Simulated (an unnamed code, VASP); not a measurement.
# How long does r²SCAN take for CsLi2I3?

The system is a crystal of composition CsLi2I3. A relaxation of cell and atoms at the r²SCAN+rVV10 level (6 atoms, 6×6×6 k mesh) took 2.8 min in the unnamed code, on 2 threads of an Arm Neoverse V1.

Starting cell: 6 atoms, space group Immm, edges of 8.198 Å, angles of 149.4°, 127.6° and 61.9°, 36.70 Å³ per atom. Relaxation of cell and atoms, computed with the unnamed code. Settings: plane waves to 500 eV with PAW; a 6×6×6 k mesh; no spin polarisation. r²SCAN+rVV10 took 2.8 min on 2 threads of an Arm Neoverse V1. Result: relaxed volume 37.62 Å³/atom, gap 3.94 eV.

The cell is the same as at the start above. Single point with forces and stress, run with VASP 6.6.1. Settings: plane waves to 750 eV with PAW (Cs_sv, I, Li_sv); a 6×6×6 k mesh; no spin polarisation; PBEsol. Result: gap 3.31 eV, pressure 0.0 GPa.

The r²SCAN+rVV10 run was launched with `dft run input.yaml --threads 2 --pin off --max-ram 2211MiB --backend cpu --events-out ev --progress --plain --runs-dir out`.

Times are wall-clock times, each measured once on a host shared with other jobs, which makes it rough. The unnamed code was a development build of December 2026, and later builds may differ in speed. Gaps are read on the k mesh, which can miss the band edges. Results belong to these settings; their convergence is not shown here.
